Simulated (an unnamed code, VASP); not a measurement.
# The cost of calculations on RhAlO3

The system is a crystal of composition RhAlO3. A relaxation of cell and atoms at the r²SCAN+rVV10 level (5 atoms, 6×6×6 k mesh) needed 12 s in the unnamed code, on 2 threads of an Arm Neoverse V1.

Starting cell: 5 atoms, space group Pm-3m, edges of 3.833 Å, angles of 90°, 11.26 Å³ per atom. Relaxation of cell and atoms, run with the unnamed code. Settings: plane waves to 500 eV with PAW; a 6×6×6 k mesh; no spin polarisation. r²SCAN+rVV10 took 12 s on 2 threads of an Arm Neoverse V1. Result: relaxed volume 11.31 Å³/atom, no gap.

Starting cell: 5 atoms, space group Pm-3m, edges of 3.747 Å, angles of 90°, 10.52 Å³ per atom. Relaxation of cell and atoms, computed with VASP 6.6.1. Further output: populations. Settings: plane waves to 600 eV with PAW (Al, O, Rh_pv); a 4×4×4 k mesh; spin-polarised; PBE. Result: relaxed volume 10.06 Å³/atom, no gap, net moment 3.49 μB.

The r²SCAN+rVV10 run was launched with `dft run input.yaml --threads 2 --pin off --max-ram 2211MiB --backend cpu --events-out ev --progress --plain --runs-dir out`.

Times are wall-clock times, each measured once on a host shared with other jobs, which makes it rough. The unnamed code was a development build of December 2026, and later builds may differ in speed. Results belong to these settings; their convergence is not shown here.
